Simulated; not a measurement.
# How long does CCSD(T) take for C2HAlSi?

C2HAlSi has 5 atoms, and is taken here as neutral and with spin multiplicity 1. A run at the CCSD(T)/def2-TZVPP level (160 basis functions) finished in 60 s, on 1 thread of an Intel Xeon at 2.5 GHz (Skylake/Cascade Lake). Every run below took under five minutes.

Neighbour distances: Si–C 1.83 Å, Al–C 1.98 Å, C–C 1.24 Å, Si–H 1.53 Å. Single points, computed with an electronic-structure code. Hardware for each run: 1 thread of an Intel Xeon at 2.5 GHz (Skylake/Cascade Lake).
- PBE0 (def2-TZVPD, 169 functions; also forces): 14 s; energy −608.30591 hartree, HOMO–LUMO gap 3.21 eV, dipole 0.45 D
- CCSD(T) (def2-TZVPP, 160 functions; 12 frozen orbitals): 60 s; energy −607.59208 hartree, correlation energy −0.49855 hartree

No cost ratio is given, since the runs differ in settings.

Another geometry was used too. Neighbour distances: Si–C 1.85 Å, Al–C 1.96 Å, C–C 1.24 Å, Si–H 1.49 Å. Single point, run with an electronic-structure code. Settings: def2-SVP (69 functions); no search from other starts. r²SCAN-D4 took 3.3 s on 1 thread of an Intel Xeon at 2.5 GHz (Skylake/Cascade Lake). Result: energy −608.26204 hartree, HOMO–LUMO gap 1.53 eV.

The CCSD(T)/def2-TZVPP run was launched with `dft run input.yaml --threads 1 --pin off --max-ram 2610MiB --events-out events.jsonl --progress --plain --runs-dir runs`.

Times are wall-clock times, each measured once on a host shared with other jobs, which makes it rough. The program was a development build of December 2026, and later builds may differ in speed. Unless noted, its times include a search for a lower state from other starts. The results hold for the settings shown, and need not be converged.
